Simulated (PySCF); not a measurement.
Timings for C5H7F3S: X3LYP and PBE0

C5H7F3S (SMILES FC(F)(F)SC1CCC1) has 16 atoms, and is taken here as neutral and with spin multiplicity 1. An NMR calculation at the PBE0/pcSseg-1 level (195 basis functions) finished in 21 s in PySCF, on 1 thread of an Arm Neoverse V2.

Neighbour distances: C–S 1.82 to 1.83 Å, C–F 1.33 to 1.34 Å, C–C 1.53 to 1.54 Å, C–H 1.09 Å. NMR calculations, run with PySCF 2.14.0 (with in-house routines). Settings: density fitting. Each run used 1 thread of an Arm Neoverse V2.

Method  Basis                     Mean C shielding (ppm)  Mean H shielding (ppm)  HOMO–LUMO gap (eV)  Wall time  Notes
PBE0    pcSseg-1 (195 functions)  133.8                   29.14                   7.41                21 s
X3LYP   pcseg-1 (165 functions)   136.2                   29.27                   7.10                20 s       continuum solvent, acetone

No cost ratio is given, since the runs differ in settings.

Times are wall-clock times, each measured once on a shared host, where other jobs can slow it. The results hold for the settings shown, and need not be converged.
